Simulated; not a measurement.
# The cost of calculations on C3H7NaO2

C3H7NaO2 has 13 atoms, and is taken here as neutral and with spin multiplicity 1. A run at the r²SCAN-D4/def2-SVP level (120 basis functions) finished in 1.9 s, on 2 threads of an Intel Xeon Platinum 8488C (Sapphire Rapids). Every run below took under ten seconds.

Neighbour distances include: Na–O 1.88 to 2.09 Å, Na–C 2.40 Å, C–O 1.30 to 1.50 Å, C–C 1.53 Å. Single points, computed with an electronic-structure code. Each run used 2 threads of an Intel Xeon Platinum 8488C (Sapphire Rapids).
- r²SCAN-D4 (def2-SVP, 120 functions; no search from other starts): 1.9 s; energy −430.84426 hartree
- HF (STO-3G, 41 functions): 0.24 s; energy −423.85294 hartree

No ratio is drawn from the two times, since the runs differ in settings.

The r²SCAN-D4/def2-SVP run was launched with `dft run input.yaml --threads 2 --pin off --max-ram 4350MiB --events-out events.jsonl --progress --plain --runs-dir runs`.

Times are wall-clock times, each measured once on a shared host, where other jobs can slow it. The times of the program are those of a development build of December 2026. Unless noted, its times include a search for a lower state from other starts. The results hold for the settings shown, and need not be converged.
